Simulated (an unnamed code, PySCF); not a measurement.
Timings for CHFO2Si: BLYP, CCSD(T) and more

CHFO2Si (SMILES O=C1O[SiH]1F) has 6 atoms, and is taken here as neutral and with spin multiplicity 1. A run at the CCSD(T)/def2-TZVPP level (180 basis functions) took 71 s in the unnamed code, on 2 threads of an Arm Neoverse V1.

Neighbour distances include: Si–F 1.58 Å, Si–O 1.68 Å, Si–C 1.81 Å, C–O 1.18 to 1.41 Å. Single points, run with the unnamed code. Each run used 2 threads of an Arm Neoverse V1.

Method     Basis                       Energy (hartree)  Correlation energy (hartree)  HOMO–LUMO gap (eV)  Dipole (D)  Wall time  Notes
BLYP-D4    def2-TZVPP (180 functions)  −578.66334        –                             4.15                –           1.9 s
revPBE-D4  def2-TZVPP (180 functions)  −578.54718        –                             4.14                –           1.9 s
B97M-V     def2-TZVPP (180 functions)  −578.52831        –                             4.69                –           8.5 s
r²SCAN-D4  def2-TZVPP (180 functions)  −578.52712        –                             4.56                3.19        4.4 s      also forces
BHLYP-D4   def2-TZVPP (180 functions)  −578.54968        –                             8.86                –           2.8 s
HSE06-D4   def2-TZVPP (180 functions)  −578.24480        –                             5.73                –           3.1 s
PBE0-D4    def2-TZVPP (180 functions)  −578.26352        –                             6.52                –           2.5 s
B2PLYP     def2-TZVPP (180 functions)  −578.38944        –                             –                   –           4.8 s      9 frozen orbitals
MP2        def2-QZVPP (328 functions)  −577.80973        −1.05364                      –                   –           15 s       9 frozen orbitals
RPA@PBE    def2-TZVPP (180 functions)  −578.14344        −1.48171                      –                   –           4.5 s      9 frozen orbitals
CCSD(T)    def2-TZVPP (180 functions)  −577.74987        −1.01645                      –                   –           71 s       9 frozen orbitals

At the same numerical settings on the same kind of machine, B2PLYP/def2-TZVPP took about 2.6 times as long as BLYP-D4/def2-TZVPP, RPA@PBE/def2-TZVPP about 2.4 times and CCSD(T)/def2-TZVPP about 38 times. No ratio to BLYP-D4/def2-TZVPP is drawn for r²SCAN-D4/def2-TZVPP or MP2/def2-QZVPP, since the runs differ in settings.

Another geometry was used too. Neighbour distances include: Si–F 1.65 Å, Si–O 1.77 Å, Si–C 1.89 Å, C–O 1.20 to 1.46 Å. Single points, run with PySCF 2.14.0. Hardware for each run: 1 thread of an Intel Xeon at 2.5 GHz (Skylake/Cascade Lake).

Method        Basis                         Energy (hartree)  Correlation energy (hartree)  HOMO–LUMO gap (eV)  Notes
MP2           cc-pVDZ-F12 (168 functions)   −577.60720        −0.91611                      –                   9 frozen orbitals; density fitting with aug-cc-pvtz-jkfit
G₀W₀@mPWPW91  ANO-RCC-VTZP (168 functions)  –                 –                             9.75                sfX2C

The GW gap is that between quasiparticle levels.

The CCSD(T)/def2-TZVPP run was launched with:
    dft run in.yaml --threads 2 --pin off --events-out ev --progress --plain --max-ram 4352MiB

Each time is the wall time of a single run on a shared host, where other jobs can slow it. The unnamed code was a development build of December 2026, and later builds may differ in speed. Unless noted, its times include a search for a lower state from other starts. The results hold for the settings shown, and need not be converged.
